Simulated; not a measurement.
# How long does r²SCAN take for AlBr3?

The system is a crystal of composition AlBr3. A relaxation of cell and atoms at the r²SCAN level (16 atoms, 4×4×2 k mesh) needed 41 s, on 4 threads of an AMD EPYC 9R14 (Zen 4).

Starting cell: 16 atoms, space group P2_1/c, edges of 7.577, 7.195 and 10.421 Å, angles of 90°, 97° and 90°, 35.25 Å³ per atom. Relaxations of cell and atoms, computed with an electronic-structure code. Settings: a 4×4×2 k mesh; no spin polarisation.

| Method | Basis | Relaxed volume (Å³/atom) | Gap (eV) | Wall time | Hardware |
| --- | --- | --- | --- | --- | --- |
| PBE | PAW, 420 eV | 43.01 | 4.15 | 14 min | 1 thread, Arm Neoverse N1 |
| r²SCAN | PAW, 500 eV | 35.40 | 4.73 | 41 s | 4 threads, AMD EPYC 9R14 (Zen 4) |

No cost ratio is given, since the runs differ in hardware and settings.

The r²SCAN run was launched with `dft run input.yaml --threads 4 --pin off --max-ram 8192MiB --backend cpu --events-out ev --progress --plain --runs-dir out`.

Each time is the wall time of a single run on a host shared with other jobs, which makes it rough. The times of the program are those of a development build of December 2026. Gaps are read on the k mesh, which can miss the band edges. Results belong to these settings; their convergence is not shown here.
